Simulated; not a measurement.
# C12H28Al2Cl2: results and run times by method

C12H28Al2Cl2 has 44 atoms, and is taken here as neutral and with spin multiplicity 1. A run at the RPA@PBE/def2-SVP level (380 basis functions) took 7.0 s, on one NVIDIA H100 GPU and 2 threads of an AMD EPYC 7R13 (Zen 3), building on an earlier run. Every run below took under a minute.

Neighbour distances: Al–Cl 2.34 Å, Al–C 1.97 Å, C–C 1.53 to 1.54 Å, C–H 1.10 to 1.11 Å. Single points, computed with an electronic-structure code. Settings: no search from other starts. Each run used one NVIDIA H100 GPU and 2 threads of an AMD EPYC 7R13 (Zen 3).

| Method | Basis | Energy (hartree) | Correlation energy (hartree) | HOMO–LUMO gap (eV) | Dipole (D) | Wall time | Notes |
| --- | --- | --- | --- | --- | --- | --- | --- |
| PBE-D4 | def2-SVP (380 functions) | −1877.51682 | – | 4.95 | – | 3.6 s | started from an earlier run |
| r²SCAN-D4 | def2-TZVP (688 functions) | −1879.41027 | – | 5.38 | – | 6.5 s | density fitting; started from an earlier run |
| HF | 6-31G (216 functions) | −1873.39885 | – | 12.97 | – | 2.1 s |  |
| B3LYP-D4 | 6-31G (216 functions) | −1879.49940 | – | 6.58 | – | 3.1 s |  |
| PBE0-D4 | def2-SVP (380 functions) | −1877.75262 | – | 6.98 | – | 3.5 s | started from an earlier run |
| ωB97M-V | def2-TZVP (688 functions) | −1879.45485 | – | 10.57 | 0.25 | 13 s | density fitting; started from an earlier run; also forces |
| PBE-QIDH | def2-TZVP (688 functions) | −1878.26035 | – | – | – | 5.5 s | 32 frozen orbitals; density fitting; started from an earlier run |
| MP2 | def2-SVP (380 functions) | −1875.12357 | −2.15477 | – | – | 3.3 s | 32 frozen orbitals; started from an earlier run |
| RPA@PBE | def2-SVP (380 functions) | −1876.46544 | −3.61380 | – | – | 7.0 s | 32 frozen orbitals; started from an earlier run |

No ratio to PBE-D4/def2-SVP is drawn for the higher levels, because of different settings or a start from an earlier run.

The RPA@PBE/def2-SVP run was launched with `dft run in.yaml --threads 2 --pin off --events-out ev --progress --plain --max-ram 32768MiB --backend cuda --devices 0, --max-vram 18GiB`.

Times are wall-clock times, each measured once on a shared host, where other jobs can slow it. Other jobs may have used the GPU too. The program was a development build of December 2026, and later builds may differ in speed. The results hold for the settings shown, and need not be converged.
